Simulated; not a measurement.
# The cost of calculations on MgSiHO

MgSiHO has 4 atoms, and is taken here as neutral and with spin multiplicity 2. A run at the CCSD(T)/def2-TZVPP level (119 basis functions) needed 21 s, on 2 threads of an Intel Xeon Platinum 8488C (Sapphire Rapids). Every run below took under a minute.

Neighbour distances: Si–O 1.61 Å, Mg–O 1.82 Å, Si–H 1.56 Å. Single points, run with an electronic-structure code. Settings: def2-TZVPP (119 functions); unrestricted. Each one ran with 2 threads of an Intel Xeon Platinum 8488C (Sapphire Rapids).

| Method | Energy (hartree) | Correlation energy (hartree) | Wall time | Notes |
| --- | --- | --- | --- | --- |
| PBE-D4 | −565.09701 | – | 2.1 s |  |
| r²SCAN-D4 | −565.35445 | – | 5.5 s |  |
| B3LYP-D4 | −565.49638 | – | 2.0 s |  |
| PBE0-D4 | −565.13741 | – | 2.6 s |  |
| ωB97M-V | −565.39464 | – | 5.5 s |  |
| CCSD(T) | −564.61228 | −0.55179 | 21 s | 7 frozen orbitals |

No ratio to PBE-D4 is drawn for the higher levels, because of different settings or searches for a lower state. ⟨S²⟩ of the unrestricted determinant reaches 1.01, against 0.75 for a pure spin state. The T1 diagnostic reaches 0.048, so coupled cluster is less dependable here than usual.

The CCSD(T) run was launched with `dft run in.yaml --threads 2 --pin off --events-out ev --progress --plain --max-ram 4352MiB`.

Times are wall-clock times, each measured once on a shared host, where other jobs can slow it. The times of the program are those of a development build of December 2026. Unless noted, its times include a search for a lower state from other starts. Results belong to these settings; their convergence is not shown here.
